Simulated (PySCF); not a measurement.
# C5H7O2: results and run times by method

C5H7O2 (SMILES O=C([O-])C1CCC1) has 14 atoms, and is taken here with a charge of −1 and with spin multiplicity 1. An NMR calculation at the PBE0/pcSseg-1 level (154 basis functions) needed 17 s in PySCF, on 1 thread of an Arm Neoverse V1.

Neighbour distances: C–O 1.24 Å, C–C 1.53 to 1.59 Å, C–H 1.09 Å. NMR calculations, run with PySCF 2.14.0 (with in-house routines). Settings: density fitting.

| Method | Basis | Mean C shielding (ppm) | Mean H shielding (ppm) | HOMO–LUMO gap (eV) | Wall time | Hardware | Notes |
| --- | --- | --- | --- | --- | --- | --- | --- |
| revPBE | def2-TZVP (259 functions) | 127.0 | 29.69 | 3.64 | 62 s | 1 thread, Arm Neoverse V1 |  |
| B97-2 | pcSseg-1 (154 functions) | 128.3 | 29.80 | 5.75 | 14 s | 1 thread, Arm Neoverse V2 | also field gradients |
| PBE0 | pcSseg-1 (154 functions) | 128.8 | 29.69 | 6.03 | 17 s | 1 thread, Arm Neoverse V1 | also field gradients |

No ratio to revPBE/def2-TZVP is drawn for B97-2/pcSseg-1 or PBE0/pcSseg-1, since the runs differ in hardware or settings.

Each time is the wall time of a single run on a shared host, where other jobs can slow it. The results hold for the settings shown, and need not be converged.
